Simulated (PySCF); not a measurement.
# Timings for C3H11AlO: BHandHLYP and PBE0

C3H11AlO (SMILES [CH3][AlH2-][O+](C)C) has 16 atoms, and is taken here as neutral and with spin multiplicity 1. A TDDFT calculation at the PBE0/def2-SVPD level (195 basis functions) took 25 s in PySCF, on 1 thread of an Arm Neoverse V1. Every run below took under a minute.

Neighbour distances include: Al–O 1.92 Å, Al–C 2.01 Å, C–O 1.41 Å, Al–H 1.57 to 1.58 Å. TDDFT calculations with polarisability, computed with PySCF 2.14.0 (with in-house routines). Settings: density fitting. Each one ran with 1 thread of an Arm Neoverse V1.
- BHandHLYP (cc-pVDZ, 129 functions; 3 singlets and 2 triplets; Tamm–Dancoff): 12 s; lowest singlet excitation 7.22 eV, HOMO–LUMO gap 9.94 eV
- PBE0 (def2-SVPD, 195 functions; 6 singlets and 2 triplets): 25 s; lowest singlet excitation 6.31 eV, HOMO–LUMO gap 7.28 eV

No ratio is drawn from the two times, since the runs differ in settings.

Times are wall-clock times, each measured once on a shared host, where other jobs can slow it. Results belong to these settings; their convergence is not shown here.
